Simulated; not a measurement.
# Timings for GaAlSiAsH: HF and r²SCAN

GaAlSiAsH has 5 atoms, and is taken here as neutral and with spin multiplicity 1. A run at the r²SCAN-D4/def2-SVP level (105 basis functions) needed 2.0 s, on 1 thread of an Intel Xeon 6975P-C (Granite Rapids). Every run below took under ten seconds.

Neighbour distances: Si–As 2.21 Å, Al–As 2.46 Å, Ga–Si 2.73 Å, Ga–Al 2.65 Å. No bond of normal length joins GaAlSiAs and H, which come within 2.12 Å. Single points, run with an electronic-structure code. Each one ran with 1 thread of an Intel Xeon 6975P-C (Granite Rapids).
- r²SCAN-D4 (def2-SVP, 105 functions; no search from other starts): 2.0 s; energy −4692.46425 hartree, HOMO–LUMO gap 1.31 eV
- HF (STO-3G, 55 functions): 3.6 s; energy −4635.15342 hartree

No cost ratio is given, since the runs differ in settings.

The r²SCAN-D4/def2-SVP run was launched with `dft run input.yaml --threads 1 --pin off --max-ram 2610MiB --events-out events.jsonl --progress --plain --runs-dir runs`.

Each time is the wall time of a single run on a host shared with other jobs, which makes it rough. The times of the program are those of a development build of December 2026. Unless noted, its times include a search for a lower state from other starts. The results hold for the settings shown, and need not be converged.
